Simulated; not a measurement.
# How long does CCSD(T) take for MgF2?

MgF2 has 3 atoms, and is taken here as neutral and with spin multiplicity 5, which need not be its ground state. A run at the CCSD(T)/def2-TZVPP level (94 basis functions) took 6.5 s, on 4 threads of an Arm Neoverse V1, building on an earlier run. Every run below took under a minute.

No bond of normal length joins Mg, F and F, which come within 2.88 Å. Single points, computed with an electronic-structure code. Settings: unrestricted; started from an earlier run. Each run used 4 threads of an Arm Neoverse V1.

| Method | Basis | Energy (hartree) | Correlation energy (hartree) | Wall time | Notes |
| --- | --- | --- | --- | --- | --- |
| BLYP-D4 | def2-TZVP (94 functions) | −399.50078 | – | 2.7 s | no search from other starts |
| PBE-D4 | def2-TZVP (94 functions) | −399.19134 | – | 2.8 s | no search from other starts |
| r²SCAN-D4 | def2-TZVP (94 functions) | −399.40689 | – | 4.2 s | no search from other starts |
| HF | def2-TZVP (94 functions) | −398.36165 | – | 1.1 s | no search from other starts |
| CAM-B3LYP-D4 | def2-TZVP (94 functions) | −399.46446 | – | 4.1 s | no search from other starts |
| PBE0-D4 | def2-TZVP (94 functions) | −399.22466 | – | 31 s |  |
| r²SCAN0-D4 | def2-TZVP (94 functions) | −399.38792 | – | 4.5 s | no search from other starts |
| B2PLYP | def2-TZVP (94 functions) | −399.34178 | – | 7.5 s | 3 frozen orbitals; no search from other starts |
| MP2 | def2-TZVP (94 functions) | −398.92242 | −0.56076 | 1.3 s | 3 frozen orbitals; no search from other starts |
| RPA@PBE | def2-TZVP (94 functions) | −399.27490 | −0.93715 | 4.4 s | 3 frozen orbitals; no search from other starts |
| CCSD(T) | def2-TZVPP (94 functions) | −398.96189 | −0.60024 | 6.5 s | 3 frozen orbitals; no search from other starts |

No ratio to PBE-D4/def2-TZVP is drawn for the higher levels, because of different settings or a start from an earlier run.

The CCSD(T)/def2-TZVPP run was launched with `dft run in.yaml --threads 4 --pin off --events-out ev --progress --plain --max-ram 3916MiB`.

Each time is the wall time of a single run on a shared host, where other jobs can slow it. The program was a development build of December 2026, and later builds may differ in speed. Unless noted, its times include a search for a lower state from other starts. The results hold for the settings shown, and need not be converged.
